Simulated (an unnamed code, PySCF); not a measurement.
# C5H7NS: results and run times by method

C5H7NS (SMILES N#CCC1CSC1) has 14 atoms, and is taken here as neutral and with spin multiplicity 1. An NMR calculation at the PBE0/pcSseg-1 level (161 basis functions) needed 28 s in PySCF, on 1 thread of an Arm Neoverse N1.

Neighbour distances: C–S 1.83 Å, C–N 1.14 Å, C–C 1.44 to 1.53 Å, C–H 1.09 Å. NMR calculations, run with PySCF 2.14.0 (with in-house routines). Settings: pcSseg-1 (161 functions); density fitting. Each one ran with 1 thread of an Arm Neoverse N1.
- OLYP (continuum solvent, acetone): 21 s; mean C shielding 131.3 ppm, mean H shielding 28.44 ppm, HOMO–LUMO gap 4.47 eV
- PBE0 (also field gradients): 28 s; mean C shielding 135.8 ppm, mean H shielding 28.74 ppm, HOMO–LUMO gap 6.60 eV

No cost ratio is given, since the runs differ in settings.

Neighbour distances: C–S 1.83 Å, C–N 1.14 Å, C–C 1.44 to 1.53 Å, C–H 1.09 Å. Single point, run with the unnamed code. Settings: def2-SVP (137 functions); no search from other starts. r²SCAN-D4 result: energy −647.15960 hartree.

The r²SCAN-D4/def2-SVP run was launched with `dft run input.yaml --threads 4 --pin off --max-ram 7830MiB --events-out events.jsonl --progress --plain --runs-dir runs`.

Each time is the wall time of a single run on a host shared with other jobs, which makes it rough. The unnamed code was a development build of December 2026. The results hold for the settings shown, and need not be converged.
